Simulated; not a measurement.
# How long does LC-ωPBE take for C2H7ClOSi?

C2H7ClOSi (SMILES CCO[SiH2]Cl) has 12 atoms, and is taken here as neutral and with spin multiplicity 3, which need not be its ground state. A run at the LC-ωPBE/ANO-RCC-VTZP level (256 basis functions) took 7.9 min, on 4 threads of an Arm Neoverse N1. Every run below took under ten minutes.

Neighbour distances include: Si–Cl 2.06 Å, Si–O 1.63 Å, C–O 1.42 Å, C–C 1.51 Å. Single point with forces, run with an electronic-structure code. Settings: ANO-RCC-VTZP (256 functions); unrestricted. LC-ωPBE took 7.9 min on 4 threads of an Arm Neoverse N1. Result: energy −907.05539 hartree, dipole 2.88 D.

Another geometry was used too. Neighbour distances include: Si–Cl 2.30 Å, Si–O 1.82 Å, C–O 1.59 Å, C–C 1.69 Å. The geometry need not be a minimum. Single point with forces, run with an electronic-structure code. Settings: def2-TZVPP (275 functions); unrestricted. r²SCAN-D4 took 80 s on 4 threads of an Arm Neoverse N1. Result: energy −905.06337 hartree, dipole 3.71 D.

The LC-ωPBE/ANO-RCC-VTZP run was launched with `dft run in.yaml --threads 4 --pin off --events-out ev --progress --plain --max-ram 10444MiB`.

Times are wall-clock times, each measured once on a shared host, where other jobs can slow it. The program was a development build of December 2026, and later builds may differ in speed. Unless noted, its times include a search for a lower state from other starts. The results hold for the settings shown, and need not be converged.
